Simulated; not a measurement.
# Si5H2 at 6 levels of theory: results, times and hardware

Si5H2 has 7 atoms, and is taken here as neutral and with spin multiplicity 1. A run at the CCSD(T)/def2-TZVPP level (238 basis functions) finished in 50 s, on 4 threads of an Arm Neoverse V2, building on an earlier run. Every run below took under a minute.

Neighbour distances: Si–Si 2.30 to 2.51 Å, Si–H 1.48 to 1.49 Å. Single points, computed with an electronic-structure code. Settings: no search from other starts; started from an earlier run. Each one ran with 4 threads of an Arm Neoverse V2.

| Method | Basis | Energy (hartree) | Correlation energy (hartree) | HOMO–LUMO gap (eV) | Dipole (D) | Wall time | Notes |
| --- | --- | --- | --- | --- | --- | --- | --- |
| PBE-D4 | def2-TZVP (197 functions) | −1447.95881 | – | 2.61 | 1.59 | 2.4 s | also forces |
| r²SCAN-D4 | def2-TZVP (197 functions) | −1448.53771 | – | 2.84 | – | 4.7 s |  |
| B3LYP-D4 | def2-TZVP (197 functions) | −1448.75647 | – | 3.72 | – | 3.1 s |  |
| PBE0-D4 | def2-TZVP (197 functions) | −1448.07477 | – | 4.05 | – | 3.8 s |  |
| r²SCAN0-D4 | def2-TZVP (197 functions) | −1448.50996 | – | 4.18 | – | 6.0 s |  |
| CCSD(T) | def2-TZVPP (238 functions) | −1446.41722 | −0.66104 | – | – | 50 s | 25 frozen orbitals |

No ratio to PBE-D4/def2-TZVP is drawn for the higher levels, since the runs differ in settings.

The CCSD(T)/def2-TZVPP run was launched with `dft run in.yaml --threads 4 --pin off --events-out ev --progress --plain --max-ram 3916MiB`.

Times are wall-clock times, each measured once on a shared host, where other jobs can slow it. The times of the program are those of a development build of December 2026. Results belong to these settings; their convergence is not shown here.
